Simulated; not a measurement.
# SiNHO: results and run times by method

SiNHO has 4 atoms, and is taken here with a charge of +1 and with spin multiplicity 2. A run at the CCSD(T)/def2-QZVPP level (214 basis functions) finished in 5.0 min, on 4 threads of an Arm Neoverse V1. Every run below took under ten minutes.

Neighbour distances: Si–N 1.77 Å, N–O 1.27 Å, N–H 1.03 Å. Single points, run with an electronic-structure code. Settings: unrestricted.

| Method | Basis | Energy (hartree) | Correlation energy (hartree) | Wall time | Hardware | Notes |
| --- | --- | --- | --- | --- | --- | --- |
| BLYP | def2-QZVPP (214 functions) | −419.73162 | – | 36 s | 1 thread, Arm Neoverse V1 |  |
| PBE | def2-QZVPP (214 functions) | −419.45240 | – | 32 s | 1 thread, Arm Neoverse V1 |  |
| B97M-V | def2-QZVPP (214 functions) | −419.61736 | – | 47 s | 1 thread, Arm Neoverse V1 |  |
| r²SCAN | def2-QZVPP (214 functions) | −419.63079 | – | 37 s | 1 thread, Arm Neoverse V1 |  |
| HF | def2-QZVPP (214 functions) | −418.52108 | – | 52 s | 1 thread, Arm Neoverse V1 |  |
| B3LYP | def2-QZVPP (214 functions) | −419.74903 | – | 24 s | 1 thread, Arm Neoverse V1 |  |
| PBE0 | def2-QZVPP (214 functions) | −419.46143 | – | 23 s | 1 thread, Arm Neoverse V1 |  |
| ωB97M-V | def2-QZVPP (214 functions) | −419.67651 | – | 91 s | 1 thread, Arm Neoverse V1 |  |
| B2PLYP | def2-QZVPP (214 functions) | −419.52869 | – | 51 s | 1 thread, Arm Neoverse V1 | 7 frozen orbitals |
| RPA@PBE | cc-pVDZ (51 functions) | −419.04678 | −0.64438 | 9.0 s | 1 thread, AMD EPYC 7R13 (Zen 3) | 7 frozen orbitals |
| CCSD(T) | def2-QZVPP (214 functions) | −419.07441 | −0.55332 | 5.0 min | 4 threads, Arm Neoverse V1 | 7 frozen orbitals |
| CCSDT(Q) | cc-pVDZ (51 functions) | −418.87764 | −0.42591 | 29 s | 1 × NVIDIA H100 + 2 threads, AMD EPYC 7R13 (Zen 3) | 7 frozen orbitals |

No ratio to PBE/def2-QZVPP is drawn for the higher levels, because of different hardware or settings or searches for a lower state.

The CCSD(T)/def2-QZVPP run was launched with `dft run in.yaml --threads 4 --pin off --events-out ev --progress --plain --max-ram 9574MiB`.

Each time is the wall time of a single run on a host shared with other jobs, which makes it rough. Other jobs may have used the GPU too. The program was a development build of December 2026, and later builds may differ in speed. Unless noted, its times include a search for a lower state from other starts. Results belong to these settings; their convergence is not shown here.
